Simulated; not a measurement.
# C2H2AlGa at 3 levels of theory: results, times and hardware

C2H2AlGa (SMILES [AlH2][C]#[C][Ga]) has 6 atoms, and is taken here as neutral and with spin multiplicity 1. A run at the CCSD(T)/def2-TZVP level (159 basis functions) finished in 32 s, on 2 threads of an Arm Neoverse V1. Every run below took under a minute.

Neighbour distances: Ga–C 2.02 Å, Al–C 1.91 Å, C–C 1.24 Å, Al–H 1.58 Å. Single points, computed with an electronic-structure code. Hardware for each run: 2 threads of an Arm Neoverse V1.

| Method | Basis | Energy (hartree) | Correlation energy (hartree) | HOMO–LUMO gap (eV) | Dipole (D) | Wall time | Notes |
| --- | --- | --- | --- | --- | --- | --- | --- |
| PBE0 | def2-TZVPD (189 functions) | −2244.19105 | – | 4.53 | 0.60 | 6.6 s | also forces |
| CCSD(T) | def2-TZVP (159 functions) | −2242.65925 | −0.60922 | – | – | 32 s | 16 frozen orbitals |

No cost ratio is given, since the runs differ in settings.

Another geometry was used too. Neighbour distances: Ga–C 2.12 Å, Al–C 1.93 Å, C–C 1.24 Å, Al–H 1.56 Å. Single point, run with an electronic-structure code. Settings: def2-SVP (88 functions); no search from other starts. r²SCAN-D4 took 1.7 s on 2 threads of an Arm Neoverse V1. Result: energy −2244.15235 hartree.

The CCSD(T)/def2-TZVP run was launched with `dft run input.yaml --threads 2 --pin off --max-ram 4350MiB --events-out events.jsonl --progress --plain --runs-dir runs`.

Each time is the wall time of a single run on a host shared with other jobs, which makes it rough. The times of the program are those of a development build of December 2026. Unless noted, its times include a search for a lower state from other starts. The results hold for the settings shown, and need not be converged.
